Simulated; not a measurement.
C2H7GaS2: results and run times by method

C2H7GaS2 has 12 atoms, and is taken here as neutral and with spin multiplicity 1. A run at the r²SCAN-D4/def2-SVP level (131 basis functions) took 6.9 s, on 2 threads of an AMD EPYC (Zen 3). Every run below took under ten seconds.

Neighbour distances include: Ga–S 2.51 Å, Ga–C 2.01 to 2.05 Å, C–S 1.84 to 1.89 Å, Ga–H 1.56 Å. Single points, run with an electronic-structure code. Each run used 2 threads of an AMD EPYC (Zen 3).

Method     Basis                     Energy (hartree)  HOMO–LUMO gap (eV)  Wall time  Notes
r²SCAN-D4  def2-SVP (131 functions)  −2800.98239       4.67                6.9 s      no search from other starts
HF         STO-3G (53 functions)     −2766.09388       –                   1.3 s

No ratio is drawn from the two times, since the runs differ in settings.

The r²SCAN-D4/def2-SVP run was launched with:
    dft run input.yaml --threads 2 --pin off --max-ram 5220MiB --events-out events.jsonl --progress --plain --runs-dir runs

Times are wall-clock times, each measured once on a shared host, where other jobs can slow it. The times of the program are those of a development build of December 2026. Unless noted, its times include a search for a lower state from other starts. The results hold for the settings shown, and need not be converged.
